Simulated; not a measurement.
# C5H7BO2: results and run times by method

C5H7BO2 (SMILES COC1=CC=CB1O) has 15 atoms, and is taken here as neutral and with spin multiplicity 1. A run at the CCSD(T)/def2-SVP level (147 basis functions) took 30 s, on 2 threads of an Intel Xeon 6975P-C (Granite Rapids). Every run below took under a minute.

Neighbour distances include: C–O 1.35 to 1.41 Å, B–O 1.35 Å, C–C 1.35 to 1.50 Å, B–C 1.57 to 1.61 Å. Single points, run with an electronic-structure code. Each run used 2 threads of an Intel Xeon 6975P-C (Granite Rapids).
- MP2 (def2-TZVPP, 346 functions; 8 frozen orbitals): 17 s; energy −369.33279 hartree, correlation energy −1.36020 hartree
- CCSD(T) (def2-SVP, 147 functions; 8 frozen orbitals): 30 s; energy −368.75005 hartree, correlation energy −1.19827 hartree

No cost ratio is given, since the runs differ in settings.

Another geometry was used too. Neighbour distances include: C–O 1.36 to 1.41 Å, B–O 1.32 Å, C–C 1.34 to 1.47 Å, B–C 1.57 to 1.62 Å. Single point, computed with an electronic-structure code. Settings: def2-SVP (147 functions); no search from other starts. r²SCAN-D4 took 1.7 s on 2 threads of an Intel Xeon 6975P-C (Granite Rapids). Result: energy −369.55837 hartree, HOMO–LUMO gap 2.25 eV.

The CCSD(T)/def2-SVP run was launched with `dft run input.yaml --threads 2 --pin off --max-ram 5220MiB --events-out events.jsonl --progress --plain --runs-dir runs`.

Times are wall-clock times, each measured once on a shared host, where other jobs can slow it. The times of the program are those of a development build of December 2026. Unless noted, its times include a search for a lower state from other starts. The results hold for the settings shown, and need not be converged.
